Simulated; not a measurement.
# C2H5BrGe: results and run times by method

C2H5BrGe (SMILES C[CH2][Ge][Br]) has 9 atoms, and is taken here as neutral and with spin multiplicity 3, which need not be its ground state. A run at the PBE0/def2-TZVPD level (230 basis functions) needed 17 s, on 2 threads of an Arm Neoverse V1.

Neighbour distances: Ge–Br 2.38 Å, Ge–C 2.01 Å, C–C 1.53 Å, C–H 1.10 to 1.11 Å. Single point, run with an electronic-structure code. Settings: def2-TZVPD (230 functions); unrestricted. PBE0 took 17 s on 2 threads of an Arm Neoverse V1. Result: energy −4729.71813 hartree.

Another geometry was used too. Neighbour distances: Ge–Br 2.35 Å, Ge–C 2.05 Å, C–C 1.53 Å, C–H 1.09 to 1.10 Å. Single point, computed with an electronic-structure code. Settings: def2-SVP (117 functions); unrestricted; no search from other starts. r²SCAN-D4 took 5.4 s on 2 threads of an Arm Neoverse V1. Result: energy −4729.65447 hartree.

The PBE0/def2-TZVPD run was launched with `dft run input.yaml --threads 2 --pin off --max-ram 4350MiB --events-out events.jsonl --progress --plain --runs-dir runs`.

Times are wall-clock times, each measured once on a host shared with other jobs, which makes it rough. The program was a development build of December 2026, and later builds may differ in speed. Unless noted, its times include a search for a lower state from other starts. The results hold for the settings shown, and need not be converged.
